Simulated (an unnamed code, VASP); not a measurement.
# The cost of calculations on LiMg31O32

The system is a supercell of composition LiMg31O32. A run at the HSE06 level (64 atoms, 1×1×1 shifted k mesh) needed 79 s in the unnamed code, on one NVIDIA GB300 GPU and 32 threads of an Arm Neoverse V2.

Cell: 64 atoms, edges of 8.429 Å, angles of 90°, 9.36 Å³ per atom. Single points with forces, populations and analysis of states, run with the unnamed code. Settings: a 1×1×1 shifted k mesh; spin-polarised; symmetry off. Hardware for each run: one NVIDIA GB300 GPU and 32 threads of an Arm Neoverse V2.
- r²SCAN (plane waves to 500 eV with PAW): 6.0 s; no gap, largest force 0.053 eV/Å, net moment 1.00 μB
- HSE06 (plane waves to 420 eV with PAW): 79 s; gap 0.41 eV, largest force 0.094 eV/Å, net moment 1.00 μB

No ratio is drawn from the two times, since the runs differ in settings. At one k point in this cell, the results of HSE06 may be off.

Another structure of this composition, at the start: 64 atoms, edges of 8.434 Å, angles of 90°, 9.37 Å³ per atom. Relaxation of the atoms, run with the unnamed code. Further output: field gradients. Settings: plane waves to 420 eV with PAW; a 2×2×2 k mesh; spin-polarised; total moment held. HSE06 took 1.8 h on 8 threads of an Arm Neoverse V1. Result: gap 0.66 eV, net moment 1.00 μB.

Cell: 64 atoms, edges of 8.434 Å, angles of 90°, 9.37 Å³ per atom. Its atoms' positions may differ from those above. Single point with forces, stress, populations and fields on a grid, computed with VASP 6.6.1. Settings: plane waves to 650 eV with PAW (Li_sv, Mg, O); a 1×1×1 k mesh; spin-polarised; total moment held; PBE with 1 MPI rank on an Intel Xeon (Emerald Rapids). Result: pressure 2.8 GPa, largest force 0.041 eV/Å, net moment 1.00 μB.

The HSE06 (single point) run was launched with `dft run in.yaml --threads 32 --pin off --max-ram 171000MiB --runs-dir r --events-out ev --progress --plain --backend cuda --devices 0,`.

Times are wall-clock times, each measured once on a shared host, where other jobs can slow it. Other jobs may have used the GPU too. The unnamed code was a development build of December 2026, and later builds may differ in speed. With spin, its times can include a search for a lower state. Gaps lie between the cell's highest filled and lowest empty level on the k mesh. The 1×1×1 mesh is coarse, and a denser one would cost more. Some runs may not have reached the lowest state. The results hold for the settings shown, and need not be converged.
